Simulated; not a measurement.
# Timings for C3H5FO2: PBE, CCSD(T) and more

C3H5FO2 (SMILES C=C(O)OCF) has 11 atoms, and is taken here as neutral and with spin multiplicity 1. A run at the CCSD(T)/def2-TZVPP level (256 basis functions) took 2.4 min, on 4 threads of an Intel Xeon Platinum 8488C (Sapphire Rapids). Every run below took under five minutes.

Neighbour distances include: C–F 1.35 Å, C–O 1.34 to 1.40 Å, C–C 1.33 Å, O–H 0.96 Å. Single points, computed with an electronic-structure code. Each run used 4 threads of an Intel Xeon Platinum 8488C (Sapphire Rapids).

| Method | Basis | Energy (hartree) | Correlation energy (hartree) | HOMO–LUMO gap (eV) | Dipole (D) | Wall time | Notes |
| --- | --- | --- | --- | --- | --- | --- | --- |
| PBE-D4 | def2-TZVPP (256 functions) | −367.34547 | – | 5.63 | 0.46 | 2.5 s | also forces |
| r²SCAN-D4 | def2-TZVPP (256 functions) | −367.56014 | – | 6.13 | 0.48 | 3.0 s | also forces |
| PBE0-D4 | def2-TZVPP (256 functions) | −367.35269 | – | 7.85 | – | 2.1 s |  |
| ωB97M-V | def2-TZVPP (256 functions) | −367.62330 | – | 11.55 | 0.55 | 6.5 s | also forces |
| ωB97X-V | def2-TZVPP (256 functions) | −367.62297 | – | 12.12 | – | 6.0 s |  |
| B2PLYP | def2-TZVPP (256 functions) | −367.48638 | – | – | – | 4.2 s | 6 frozen orbitals |
| MP2 | def2-QZVPP (492 functions) | −367.11938 | −1.29993 | – | – | 20 s | 6 frozen orbitals |
| CCSD(T) | def2-TZVPP (256 functions) | −367.08019 | −1.27739 | – | – | 2.4 min | 6 frozen orbitals |

On like hardware and at like settings, r²SCAN-D4/def2-TZVPP took about 1.2 times as long as PBE-D4/def2-TZVPP, and ωB97M-V/def2-TZVPP about 2.6 times. No ratio to PBE-D4/def2-TZVPP is drawn for the other higher levels, since the runs differ in settings.

The CCSD(T)/def2-TZVPP run was launched with `dft run in.yaml --threads 4 --pin off --events-out ev --progress --plain --max-ram 10444MiB`.

Times are wall-clock times, each measured once on a shared host, where other jobs can slow it. The times of the program are those of a development build of December 2026. Unless noted, its times include a search for a lower state from other starts. The results hold for the settings shown, and need not be converged.
